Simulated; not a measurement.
# Timings for ZrN2H5OF: SVWN5 and B97

ZrN2H5OF has 10 atoms, and is taken here with a charge of −1 and with spin multiplicity 2. A run at the B97/x2c-TZVPPall level (273 basis functions) took 93 s, on 4 threads of an Arm Neoverse V1.

Neighbour distances include: Zr–F 1.93 Å, Zr–O 1.93 Å, Zr–N 2.03 to 2.04 Å, O–H 0.95 Å. Single point with forces, run with an electronic-structure code. Settings: def2-TZVPP (250 functions); unrestricted; core potential. SVWN5 took 6.5 s on 4 threads of an Arm Neoverse V1. Result: energy −332.80690 hartree.

Another geometry was used too. Neighbour distances include: Zr–F 1.82 Å, Zr–O 1.98 Å, Zr–N 2.16 to 2.42 Å, Zr–H 2.28 Å. The geometry need not be a minimum. Single point, run with an electronic-structure code. Settings: x2c-TZVPPall (273 functions); unrestricted. B97 took 93 s on 4 threads of an Arm Neoverse V1. Result: energy −3886.07210 hartree.

The B97/x2c-TZVPPall run was launched with `dft run in.yaml --threads 4 --pin off --events-out ev --progress --plain --max-ram 10444MiB`.

Each time is the wall time of a single run on a shared host, where other jobs can slow it. The program was a development build of December 2026, and later builds may differ in speed. Unless noted, its times include a search for a lower state from other starts. Results belong to these settings; their convergence is not shown here.
